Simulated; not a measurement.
# How long does CCSD(T) take for LiGaHF?

LiGaHF has 4 atoms, and is taken here as neutral and with spin multiplicity 1. A run at the CCSD(T)/def2-TZVPP level (112 basis functions) took 6.5 s, on 2 threads of an Intel Xeon Platinum 8259CL (Cascade Lake). Every run below took under ten seconds.

Neighbour distances: Ga–F 1.78 Å, Li–Ga 2.42 Å, Li–H 1.67 Å. Single points, computed with an electronic-structure code. Settings: def2-TZVPP (112 functions). Each one ran with 2 threads of an Intel Xeon Platinum 8259CL (Cascade Lake).

| Method | Energy (hartree) | Correlation energy (hartree) | HOMO–LUMO gap (eV) | Wall time | Notes |
| --- | --- | --- | --- | --- | --- |
| PBE-D4 | −2032.48808 | – | – | 0.90 s |  |
| r²SCAN-D4 | −2032.83812 | – | – | 1.9 s |  |
| B3LYP-D4 | −2032.96303 | – | – | 1.3 s |  |
| PBE0-D4 | −2032.52588 | – | 4.08 | 1.2 s |  |
| ωB97M-V | −2032.75694 | – | – | 4.3 s |  |
| CCSD(T) | −2031.33713 | −0.54463 | – | 6.5 s | 10 frozen orbitals |

At the same numerical settings on the same kind of machine, ωB97M-V took about 2.2 times as long as r²SCAN-D4, and CCSD(T) about 3.3 times.

The CCSD(T) run was launched with `dft run in.yaml --threads 2 --pin off --events-out ev --progress --plain --max-ram 4352MiB`.

Times are wall-clock times, each measured once on a shared host, where other jobs can slow it. The program was a development build of December 2026, and later builds may differ in speed. Unless noted, its times include a search for a lower state from other starts. The results hold for the settings shown, and need not be converged.
